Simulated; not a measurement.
# GaBGeH: results and run times by method

GaBGeH has 4 atoms, and is taken here with a charge of +1 and with spin multiplicity 3, which need not be its ground state. A run at the CCSDT(Q)/cc-pVDZ level (73 basis functions) took 58 s, on 1 thread of an Intel Xeon at 2.6 GHz.

Neighbour distances: Ga–Ge 2.45 Å, B–Ge 1.90 Å, Ga–B 2.27 Å, B–H 1.19 Å. Single points, computed with an electronic-structure code. Settings: cc-pVDZ (73 functions). Each run used 1 thread of an Intel Xeon at 2.6 GHz.

| Method | Energy (hartree) | Correlation energy (hartree) | Wall time | Notes |
| --- | --- | --- | --- | --- |
| PBE | −4026.24400 | – | 7.0 s | unrestricted |
| r²SCAN | −4026.84241 | – | 15 s | unrestricted |
| HF | −4023.49696 | – | 6.0 s | unrestricted |
| B3LYP | −4026.98743 | – | 5.0 s | unrestricted |
| HSE06 | −4026.33678 | – | 5.5 s | unrestricted |
| PBE0 | −4026.33799 | – | 5.5 s | unrestricted |
| PBE-QIDH | −4025.53229 | – | 7.0 s | 29 frozen orbitals; unrestricted |
| MP2 | −4023.66577 | −0.17523 | 14 s | 29 frozen orbitals; restricted open-shell |
| RPA@PBE | −4023.79473 | −0.33838 | 10 s | 29 frozen orbitals; unrestricted |
| SC-NEVPT2(10,10) | −4023.66880 | – | 26 s | frozen core; restricted open-shell |
| CCSD(T) | −4023.70797 | −0.21102 | 24 s | 29 frozen orbitals; unrestricted |
| CCSDT(Q) | −4023.71046 | −0.21349 | 58 s | 29 frozen orbitals; unrestricted |

No ratio to PBE is drawn for the higher levels, because of different settings or searches for a lower state. CCSDT(Q) lies 2.49 millihartree below CCSD(T).

The CCSDT(Q) run was launched with `dft run in.yaml --threads 1 --pin off --events-out ev --progress --plain --max-ram 2393MiB`.

Times are wall-clock times, each measured once on a host shared with other jobs, which makes it rough. The program was a development build of December 2026, and later builds may differ in speed. Unless noted, its times include a search for a lower state from other starts. The results hold for the settings shown, and need not be converged.
